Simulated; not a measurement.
# How long does HSE06 take for MoSi31C32?

The system is a supercell of composition MoSi31C32 with a charge of +3 per cell. A run at the HSE06 level (64 atoms, 1×1×1 shifted k mesh) finished in 18 s, on one NVIDIA GB200 GPU and 8 threads of an Arm Neoverse V2. Every run below took under a minute.

Cell: 64 atoms, edges of 8.714 Å, angles of 90°, 10.34 Å³ per atom. Single point with forces, populations and analysis of states, run with an electronic-structure code. Settings: plane waves to 420 eV with PAW; a 1×1×1 shifted k mesh; spin-polarised; symmetry off. HSE06 took 18 s on one NVIDIA GB200 GPU and 8 threads of an Arm Neoverse V2. Result: largest force 0.263 eV/Å.

At one k point in this cell, the results of HSE06 may be off.

Starting cell: 64 atoms, edges of 8.714 Å, angles of 90°, 10.34 Å³ per atom. Its atoms' positions may differ from those above. Relaxation of the atoms, computed with an electronic-structure code. Further output: populations. Settings: plane waves to 420 eV with PAW; a 1×1×1 shifted k mesh; spin-polarised; symmetry off. PBEsol took 5.7 s on one NVIDIA GB200 GPU and 8 threads of an Arm Neoverse V2. Result: gap 0.05 eV, net moment 0.97 μB.

The HSE06 run was launched with `dft run in.yaml --threads 8 --pin off --max-ram 118750MiB --runs-dir r --events-out ev --progress --plain --backend cuda --devices 0, --max-vram 170GiB`.

Each time is the wall time of a single run on a host shared with other jobs, which makes it rough. Other jobs may have used the GPU too. The times of the program are those of a development build of December 2026. With spin, its times can include a search for a lower state. Gaps lie between the cell's highest filled and lowest empty level on the k mesh. The 1×1×1 mesh is coarse, and a denser one would cost more. The results hold for the settings shown, and need not be converged.
